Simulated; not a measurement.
# The cost of calculations on SrBi2O6

The system is a crystal of composition SrBi2O6. A run at the G₀W₀@PBE level (9 atoms, 3×3×2 k mesh) took 3.4 s, on one NVIDIA H100 GPU and 2 threads of an AMD EPYC 7R13 (Zen 3).

Cell: 9 atoms, space group P-31m, edges of 5.541, 5.541 and 5.340 Å, angles of 90°, 90° and 120°, 15.77 Å³ per atom. Single points, run with an electronic-structure code. Settings: no spin polarisation.

| Method | Basis | k mesh | Gap (eV) | Pressure (GPa) | Largest force (eV/Å) | Wall time | Hardware | Notes |
| --- | --- | --- | --- | --- | --- | --- | --- | --- |
| PBE | PAW, 420 eV | 6×6×4 | 1.45 | 5.0 | 0.124 | 24 s | 1 thread, Intel Xeon at 2.5 GHz (Skylake/Cascade Lake) | also forces and stress |
| r²SCAN | PAW, 500 eV | 6×6×5 | 1.83 | 0.3 | 0.366 | 19 s | 4 threads, Intel Xeon at 2.7 GHz | also forces, stress and bands on a path |
| HSE06 | PAW, 420 eV | 4×4×4 | 2.83 | −2.1 | 0.789 | 51 s | 1 × NVIDIA H100 + 2 threads, AMD EPYC 7R13 (Zen 3) | also forces, stress and fields on a grid |
| HSE06 | PAW, 420 eV | 6×6×4 | 2.82 | −2.1 | 0.789 | 73 s | 1 × NVIDIA H100 + 2 threads, AMD EPYC 7R13 (Zen 3) | also forces, stress and bands on a path |
| PBE0 | PAW, 420 eV | 6×6×4 | 3.54 | −2.2 | 0.800 | 72 s | 1 × NVIDIA H100 + 2 threads, AMD EPYC 7R13 (Zen 3) | also forces, stress and bands on a path |
| G₀W₀@PBE | PAW, 420 eV | 3×3×2 | 2.79 | – | – | 3.4 s | 1 × NVIDIA H100 + 2 threads, AMD EPYC 7R13 (Zen 3) | 275 empty bands; screening to 90 eV; contour deformation |

No ratio to PBE is drawn for the higher levels, since the runs differ in hardware and settings. The gap is 1.37 eV wider with HSE06 (6×6×4 mesh) than with PBE. The 2.79 eV of G₀W₀@PBE is a quasiparticle gap; its starting point has 1.54 eV.

The starting cell is the same as above. Relaxations of cell and atoms, computed with an electronic-structure code. Settings: a 6×6×6 k mesh; no spin polarisation. Each run used 4 threads of an Arm Neoverse V2.

| Method | Basis | Relaxed volume (Å³/atom) | Gap (eV) | Wall time |
| --- | --- | --- | --- | --- |
| PBE | PAW (an earlier set), 420 eV | 16.64 | 1.18 | 35 s |
| r²SCAN | PAW (an earlier set), 500 eV | 16.04 | 1.78 | 39 s |

No ratio is drawn from the two times, since the runs differ in settings.

The r²SCAN (relaxation) run was launched with `dft run input.yaml --threads 4 --pin off --max-ram 10240MiB --backend cpu --events-out ev --progress --plain --runs-dir out`.

Each time is the wall time of a single run on a shared host, where other jobs can slow it. Other jobs may have used the GPU too. The times of the program are those of a development build of December 2026. Gaps are read on the k mesh, which can miss the band edges. Results belong to these settings; their convergence is not shown here.
